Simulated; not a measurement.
# The cost of calculations on C4H4ClNS

C4H4ClNS (SMILES Cc1scnc1Cl) has 11 atoms, and is taken here as neutral and with spin multiplicity 1. A run at the CCSD(T)/def2-SVP level (126 basis functions) took 32 s, on 2 threads of an Arm Neoverse V1.

Neighbour distances include: C–Cl 1.72 Å, C–S 1.73 Å, C–N 1.30 to 1.36 Å, C–C 1.38 to 1.49 Å. Single points, run with an electronic-structure code. Hardware for each run: 2 threads of an Arm Neoverse V1.
- MP2 (def2-TZVPP, 295 functions; 15 frozen orbitals): 16 s; energy −1066.56892 hartree, correlation energy −1.20811 hartree
- CCSD(T) (def2-SVP, 126 functions; 15 frozen orbitals): 32 s; energy −1065.87222 hartree, correlation energy −1.04567 hartree

No cost ratio is given, since the runs differ in settings.

Another geometry was used too. Neighbour distances include: C–Cl 1.71 Å, C–S 1.73 Å, C–N 1.28 to 1.35 Å, C–C 1.37 to 1.48 Å. Single point, computed with an electronic-structure code. Settings: def2-SVP (126 functions); no search from other starts. r²SCAN-D4 took 3.6 s on 2 threads of an Arm Neoverse V1. Result: energy −1067.37410 hartree, HOMO–LUMO gap 4.39 eV.

The CCSD(T)/def2-SVP run was launched with `dft run input.yaml --threads 2 --pin off --max-ram 5220MiB --events-out events.jsonl --progress --plain --runs-dir runs`.

Each time is the wall time of a single run on a host shared with other jobs, which makes it rough. The times of the program are those of a development build of December 2026. Unless noted, its times include a search for a lower state from other starts. Results belong to these settings; their convergence is not shown here.
